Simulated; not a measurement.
# Sr8Ti8O24F at 2 levels of theory: results, times and hardware

The system is a supercell of composition Sr8Ti8O24F. A run at the r²SCAN level (41 atoms, 1×1×1 shifted k mesh) needed 50 s, on 7 threads of an Arm Neoverse V2.

Starting cell: 41 atoms, edges of 7.783 Å, angles of 90°, 11.50 Å³ per atom. Relaxation of the atoms, computed with an electronic-structure code. Further output: populations. Settings: plane waves to 420 eV with PAW; a 1×1×1 shifted k mesh; spin-polarised; symmetry off. PBEsol took 1.7 min on 7 threads of an Arm Neoverse V2. Result: gap 0.61 eV, net moment 1.00 μB.

Cell: 41 atoms, edges of 7.783 Å, angles of 90°, 11.50 Å³ per atom. Its atoms' positions may differ from those above. Single point with forces, populations and analysis of states, computed with an electronic-structure code. Settings: plane waves to 500 eV with PAW; a 1×1×1 shifted k mesh; spin-polarised; symmetry off. r²SCAN took 50 s on 7 threads of an Arm Neoverse V2. Result: gap 1.03 eV, largest force 0.093 eV/Å, net moment 1.00 μB.

The r²SCAN run was launched with `dft run in.yaml --threads 7 --pin off --max-ram 13300MiB --runs-dir r --events-out ev --progress --plain`.

Each time is the wall time of a single run on a host shared with other jobs, which makes it rough. The program was a development build of December 2026, and later builds may differ in speed. With spin, its times can include a search for a lower state. Gaps lie between the cell's highest filled and lowest empty level on the k mesh. The 1×1×1 mesh is coarse, and a denser one would cost more. Results belong to these settings; their convergence is not shown here.
